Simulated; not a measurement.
# How long does CCSD(T) take for NaGeSiH5?

NaGeSiH5 (SMILES [Na][SiH2][GeH3]) has 8 atoms, and is taken here as neutral and with spin multiplicity 1. A run at the CCSD(T)/def2-TZVP level (147 basis functions) took 74 s, on 1 thread of an Intel Xeon at 2.5 GHz (Skylake/Cascade Lake). Every run below took under five minutes.

Neighbour distances: Ge–Si 2.39 Å, Na–Si 2.75 Å, Ge–H 1.55 Å, Si–H 1.51 Å. Single points, computed with an electronic-structure code. Hardware for each run: 1 thread of an Intel Xeon at 2.5 GHz (Skylake/Cascade Lake).
- PBE0 (def2-TZVPD, 177 functions; also forces): 21 s; energy −2531.30278 hartree, HOMO–LUMO gap 3.66 eV, dipole 8.41 D
- CCSD(T) (def2-TZVP, 147 functions; 15 frozen orbitals): 74 s; energy −2529.67285 hartree, correlation energy −0.61643 hartree

No cost ratio is given, since the runs differ in settings.

The CCSD(T)/def2-TZVP run was launched with `dft run input.yaml --threads 1 --pin off --max-ram 2610MiB --events-out events.jsonl --progress --plain --runs-dir runs`.

Each time is the wall time of a single run on a shared host, where other jobs can slow it. The times of the program are those of a development build of December 2026. Unless noted, its times include a search for a lower state from other starts. Results belong to these settings; their convergence is not shown here.
